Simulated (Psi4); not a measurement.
# How long does MP3 take for C2H3FO?

C2H3FO (SMILES CO[C]F) has 7 atoms, and is taken here as neutral and with spin multiplicity 1. A run at the MP3/6-311+G** level (106 basis functions) needed 8.4 s in Psi4, on 1 thread of an Intel Xeon Platinum 8375C (Ice Lake). Every run below took under a minute.

Neighbour distances: C–F 1.35 Å, C–O 1.31 to 1.45 Å, C–H 1.09 Å. Single points, computed with Psi4 1.11.

| Method | Basis | Energy (hartree) | Correlation energy (hartree) | HOMO–LUMO gap (eV) | Dipole (D) | Wall time | Hardware | Notes |
| --- | --- | --- | --- | --- | --- | --- | --- | --- |
| HF | 3-21G (42 functions) | −250.27754 | – | 12.99 | 3.72 | 1.1 s | 1 thread, AMD EPYC 9R45 (Zen 5) |  |
| B3LYP | 6-31G* (66 functions) | −252.94508 | – | 3.97 | 3.23 | 8.4 s | 1 thread, AMD EPYC 9R45 (Zen 5) | Cartesian functions |
| HSE06 | 6-311+G** (106 functions) | −252.77779 | – | 3.66 | 3.62 | 27 s | 1 thread, AMD EPYC 9R45 (Zen 5) |  |
| DSD-PBEP86 | 6-311+G** (106 functions) | −252.58102 | – | – | – | 24 s | 1 thread, Intel Xeon Platinum 8375C (Ice Lake) | 4 frozen orbitals |
| MP3 | 6-311+G** (106 functions) | −252.41461 | −0.68483 | – | – | 8.4 s | 1 thread, Intel Xeon Platinum 8375C (Ice Lake) | 4 frozen orbitals |

With matching settings and hardware, MP3/6-311+G** took about 0.35 times as long as DSD-PBEP86/6-311+G**. A ratio under one can come from fewer iterations or a quieter host.

The MP3/6-311+G** run was launched with `psi4 -i c2h3fo.dat -o c2h3fo.out -n 1`.

Each time is the wall time of a single run on a shared host, where other jobs can slow it. Results belong to these settings; their convergence is not shown here.
